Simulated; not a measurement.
# What PBE and CCSD(T) cost for C3H7AlO

C3H7AlO (SMILES C=CC[O][AlH2]) has 12 atoms, and is taken here as neutral and with spin multiplicity 1. A run at the CCSD(T)/def2-TZVPP level (264 basis functions) needed 2.1 min, on 4 threads of an Arm Neoverse V2.

Neighbour distances include: Al–O 1.69 Å, C–O 1.40 Å, C–C 1.32 to 1.49 Å, Al–H 1.58 Å. Single points, run with an electronic-structure code. Each one ran with 4 threads of an Arm Neoverse V2.

| Method | Basis | Energy (hartree) | Correlation energy (hartree) | HOMO–LUMO gap (eV) | Dipole (D) | Wall time | Notes |
| --- | --- | --- | --- | --- | --- | --- | --- |
| PBE-D4 | def2-TZVPP (264 functions) | −435.88870 | – | 4.77 | 0.78 | 2.2 s | also forces |
| r²SCAN-D4 | def2-TZVPP (264 functions) | −436.12923 | – | 5.36 | 0.79 | 4.0 s | also forces |
| PBE0-D4 | def2-TZVPP (264 functions) | −435.92824 | – | 6.73 | – | 2.4 s |  |
| ωB97M-V | def2-TZVPP (264 functions) | −436.16452 | – | 10.59 | 0.81 | 9.5 s | also forces |
| ωB97X-V | def2-TZVPP (264 functions) | −436.16866 | – | 10.98 | – | 6.5 s |  |
| B2PLYP | def2-TZVPP (264 functions) | −435.99372 | – | – | – | 4.6 s | 9 frozen orbitals |
| MP2 | def2-QZVPP (508 functions) | −435.43780 | −0.86688 | – | – | 19 s | 9 frozen orbitals |
| CCSD(T) | def2-TZVPP (264 functions) | −435.44224 | −0.88784 | – | – | 2.1 min | 9 frozen orbitals |

With matching settings and hardware, r²SCAN-D4/def2-TZVPP took about 1.9 times as long as PBE-D4/def2-TZVPP, and ωB97M-V/def2-TZVPP about 4.4 times. No ratio to PBE-D4/def2-TZVPP is drawn for the other higher levels, since the runs differ in settings.

The CCSD(T)/def2-TZVPP run was launched with `dft run in.yaml --threads 4 --pin off --events-out ev --progress --plain --max-ram 10444MiB`.

Times are wall-clock times, each measured once on a host shared with other jobs, which makes it rough. The program was a development build of December 2026, and later builds may differ in speed. Unless noted, its times include a search for a lower state from other starts. Results belong to these settings; their convergence is not shown here.
